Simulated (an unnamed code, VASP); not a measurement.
# The cost of calculations on ZnSe2

The system is a crystal of composition ZnSe2. A run at the HSE06 level (12 atoms, 2×2×2 k mesh) took 49 s in the unnamed code, on one NVIDIA H100 GPU and 2 threads of an AMD EPYC 7R13 (Zen 3).

Cell: 12 atoms, space group Pa-3, edges of 6.308 Å, angles of 90°, 20.92 Å³ per atom. Single points with forces, stress and bands on a path, run with the unnamed code. Settings: no spin polarisation. Each run used one NVIDIA H100 GPU and 2 threads of an AMD EPYC 7R13 (Zen 3).

| Method | Basis | k mesh | Gap (eV) | Pressure (GPa) | Largest force (eV/Å) | Wall time |
| --- | --- | --- | --- | --- | --- | --- |
| PBE | PAW, 420 eV | 4×4×4 | 0.82 | 1.9 | 0.217 | 7.8 s |
| r²SCAN | PAW, 500 eV | 4×4×4 | 1.18 | 0.0 | 0.003 | 6.1 s |
| HSE06 | PAW, 420 eV | 2×2×2 | 2.02 | 0.2 | 0.206 | 49 s |
| PBE0 | PAW, 420 eV | 2×2×2 | 2.73 | 0.1 | 0.218 | 43 s |

No ratio to PBE is drawn for r²SCAN, HSE06 or PBE0, since the runs differ in settings.

Starting cell: 12 atoms, space group Pa-3, edges of 6.239 Å, angles of 90°, 20.24 Å³ per atom. Relaxations of cell and atoms, computed with VASP 6.6.1. Settings: a 4×4×4 k mesh; no spin polarisation.

| Method | Basis | Relaxed volume (Å³/atom) | Gap (eV) | Hardware |
| --- | --- | --- | --- | --- |
| PBEsol | PAW (Se, Zn), 500 eV | 20.30 | 0.72 | 1 MPI rank, AMD EPYC (Zen 5) |
| r²SCAN+rVV10 | PAW (Se, Zn), 550 eV | 20.63 | 1.15 | 1 MPI rank, Intel Xeon |

r²SCAN+rVV10 includes a first relaxation with PBE.

Each step of the r²SCAN+rVV10 run was launched with `mpirun -np 1 vasp_std > vasp.out`.

Each time is the wall time of a single run on a shared host, where other jobs can slow it. Other jobs may have used the GPU too. The unnamed code was a development build of December 2026, and later builds may differ in speed. Gaps are read on the k mesh, which can miss the band edges. The results hold for the settings shown, and need not be converged.
